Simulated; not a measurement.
# The cost of calculations on CCuP2

CCuP2 (SMILES [Cu][C]1=P[P]1) has 4 atoms, and is taken here as neutral and with spin multiplicity 2. A run at the CCSD(T)/def2-SVP level (81 basis functions) needed 47 s, on 1 thread of an AMD EPYC 7R43 (Zen 3).

Neighbour distances: Cu–C 1.82 Å, P–P 2.24 Å, C–P 1.74 Å. Single points, run with an electronic-structure code. Settings: unrestricted. Hardware for each run: 1 thread of an AMD EPYC 7R43 (Zen 3).
- MP2 (def2-TZVPP, 179 functions; 16 frozen orbitals): 95 s; energy −2359.50763 hartree, correlation energy −1.26873 hartree
- CCSD(T) (def2-SVP, 81 functions; 16 frozen orbitals): 47 s; energy −2358.45682 hartree, correlation energy −0.73085 hartree

No ratio is drawn from the two times, since the runs differ in settings. ⟨S²⟩ of the unrestricted determinant reaches 1.05, against 0.75 for a pure spin state.

Another geometry was used too. Neighbour distances: Cu–C 1.91 Å, P–P 2.17 Å, C–P 1.74 Å. Single point, run with an electronic-structure code. Settings: def2-SVP (81 functions); unrestricted; no search from other starts. r²SCAN-D4 took 9.0 s on 1 thread of an AMD EPYC 7R43 (Zen 3). Result: energy −2360.69154 hartree.

The CCSD(T)/def2-SVP run was launched with `dft run input.yaml --threads 1 --pin off --max-ram 2610MiB --events-out events.jsonl --progress --plain --runs-dir runs`.

Times are wall-clock times, each measured once on a shared host, where other jobs can slow it. The times of the program are those of a development build of December 2026. Unless noted, its times include a search for a lower state from other starts. Results belong to these settings; their convergence is not shown here.
